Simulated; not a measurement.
YHO: results and run times by method

YHO has 3 atoms, and is taken here with a charge of +1 and with spin multiplicity 2. A run at the CCSDT(Q)/def2-TZVPP level (101 basis functions) needed 16 s, on one NVIDIA H100 GPU and 2 threads of an AMD EPYC 7R13 (Zen 3). Every run below took under a minute.

Neighbour distances: Y–O 1.98 Å, O–H 0.95 Å. Single points, run with an electronic-structure code. Settings: def2-TZVPP (101 functions); unrestricted; core potential.

Method    Energy (hartree)  Correlation energy (hartree)  Wall time  Hardware                                            Notes
PBE       −113.89341        –                             14 s       1 × NVIDIA H100 + 2 threads, AMD EPYC 7R13 (Zen 3)
B97M-V    −113.95646        –                             11 s       1 × NVIDIA H100 + 2 threads, AMD EPYC 7R13 (Zen 3)
r²SCAN    −113.94617        –                             15 s       1 × NVIDIA H100 + 2 threads, AMD EPYC 7R13 (Zen 3)  also forces
HF        −113.20155        –                             2.6 s      1 thread, AMD EPYC 7R13 (Zen 3)
B3LYP     −113.98450        –                             7.0 s      1 × NVIDIA H100 + 2 threads, AMD EPYC 7R13 (Zen 3)
PBE0      −113.87558        –                             8.0 s      1 × NVIDIA H100 + 2 threads, AMD EPYC 7R13 (Zen 3)  also forces
ωB97M-V   −113.86995        –                             22 s       1 × NVIDIA H100 + 2 threads, AMD EPYC 7R13 (Zen 3)  also forces
B2PLYP    −113.78826        –                             9.5 s      1 × NVIDIA H100 + 2 threads, AMD EPYC 7R13 (Zen 3)  5 frozen orbitals
RPA@PBE   −113.62251        −0.45060                      13 s       1 × NVIDIA H100 + 2 threads, AMD EPYC 7R13 (Zen 3)  5 frozen orbitals
CCSD(T)   −113.49008        −0.28853                      10 s       1 × NVIDIA H100 + 2 threads, AMD EPYC 7R13 (Zen 3)  5 frozen orbitals; also forces
CCSDT(Q)  −113.49080        −0.28925                      16 s       1 × NVIDIA H100 + 2 threads, AMD EPYC 7R13 (Zen 3)  5 frozen orbitals

No ratio to PBE is drawn for the higher levels, because of different settings or searches for a lower state. CCSDT(Q) lies 0.72 millihartree below CCSD(T).

The CCSDT(Q) run was launched with:
    dft run in.yaml --threads 2 --pin off --events-out ev --progress --plain --max-ram 24576MiB --backend cuda --devices 0, --max-vram 18GiB

Times are wall-clock times, each measured once on a shared host, where other jobs can slow it. Other jobs may have used the GPU too. The program was a development build of December 2026, and later builds may differ in speed. Unless noted, its times include a search for a lower state from other starts. Results belong to these settings; their convergence is not shown here.
